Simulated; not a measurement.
# Timings for C2H6O2: PBE, CCSD(T) and more

C2H6O2 (SMILES C=O.CO) has 10 atoms, and is taken here as neutral and with spin multiplicity 1. A run at the CCSD(T)/def2-TZVPPD level (256 basis functions) finished in 71 s, on 4 threads of an Intel Xeon Platinum 8488C (Sapphire Rapids).

Neighbour distances: C–O 1.20 to 1.41 Å, O–H 0.96 Å, C–H 1.09 to 1.11 Å. No bond of normal length joins CH4O and CH2O, which come within 2.72 Å. Single points, computed with an electronic-structure code. Each run used 4 threads of an Intel Xeon Platinum 8488C (Sapphire Rapids).

| Method | Basis | Energy (hartree) | Correlation energy (hartree) | HOMO–LUMO gap (eV) | Wall time | Notes |
| --- | --- | --- | --- | --- | --- | --- |
| PBE-D4 | def2-TZVPPD (256 functions) | −230.06357 | – | – | 1.4 s |  |
| revPBE-D4 | def2-TZVPPD (256 functions) | −230.27552 | – | – | 1.6 s |  |
| B97M-V | def2-TZVPPD (256 functions) | −230.28005 | – | – | 4.0 s |  |
| r²SCAN-D4 | def2-TZVPPD (256 functions) | −230.20165 | – | – | 2.1 s |  |
| HF | STO-3G (26 functions) | −225.90104 | – | – | 0.10 s |  |
| HSE06-D4 | def2-TZVPPD (256 functions) | −230.05732 | – | – | 1.8 s |  |
| PBE0-D4 | def2-TZVPPD (256 functions) | −230.06926 | – | 6.68 | 1.9 s |  |
| ωB97M-V | def2-TZVPPD (256 functions) | −230.23508 | – | – | 4.2 s |  |
| B2PLYP | def2-TZVPPD (256 functions) | −230.15909 | – | – | 4.1 s | 4 frozen orbitals |
| MP2 | def2-QZVPPD (456 functions) | −229.91141 | −0.88557 | – | 19 s | 4 frozen orbitals |
| CCSD(T) | def2-TZVPPD (256 functions) | −229.90464 | −0.88880 | – | 71 s | 4 frozen orbitals |

At the same numerical settings on the same kind of machine, ωB97M-V/def2-TZVPPD took about 3.0 times as long as PBE-D4/def2-TZVPPD, B2PLYP/def2-TZVPPD about 2.9 times and CCSD(T)/def2-TZVPPD about 51 times. No ratio to PBE-D4/def2-TZVPPD is drawn for MP2/def2-QZVPPD, since the runs differ in settings.

The CCSD(T)/def2-TZVPPD run was launched with `dft run in.yaml --threads 4 --pin off --events-out ev --progress --plain --max-ram 9574MiB`.

Times are wall-clock times, each measured once on a shared host, where other jobs can slow it. The times of the program are those of a development build of December 2026. Unless noted, its times include a search for a lower state from other starts. Results belong to these settings; their convergence is not shown here.
